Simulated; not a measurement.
# What PBE and CCSD(T) cost for C2H6BSi

C2H6BSi has 10 atoms, and is taken here with a charge of +1 and with spin multiplicity 1. A run at the CCSD(T)/def2-TZVPP level (219 basis functions) needed 2.0 min, on 2 threads of an Arm Neoverse N1. Every run below took under five minutes.

Neighbour distances include: Si–C 1.98 to 2.25 Å, B–Si 2.18 Å, C–C 1.53 Å, B–C 1.47 Å. Single points, computed with an electronic-structure code. Settings: def2-TZVPP (219 functions). Hardware for each run: 2 threads of an Arm Neoverse N1.

| Method | Energy (hartree) | Correlation energy (hartree) | HOMO–LUMO gap (eV) | Wall time | Notes |
| --- | --- | --- | --- | --- | --- |
| PBE-D4 | −393.56476 | – | – | 4.4 s |  |
| r²SCAN-D4 | −393.76299 | – | – | 9.5 s |  |
| B3LYP-D4 | −393.89705 | – | – | 6.0 s |  |
| PBE0-D4 | −393.60805 | – | 5.20 | 6.0 s |  |
| ωB97M-V | −393.78256 | – | – | 20 s |  |
| CCSD(T) | −393.16051 | −0.60994 | – | 2.0 min | 8 frozen orbitals |

With matching settings and hardware, r²SCAN-D4 took about 2.2 times as long as PBE-D4, ωB97M-V about 4.6 times and CCSD(T) about 28 times.

The CCSD(T) run was launched with `dft run in.yaml --threads 2 --pin off --events-out ev --progress --plain --max-ram 4352MiB`.

Each time is the wall time of a single run on a host shared with other jobs, which makes it rough. The program was a development build of December 2026, and later builds may differ in speed. Unless noted, its times include a search for a lower state from other starts. Results belong to these settings; their convergence is not shown here.
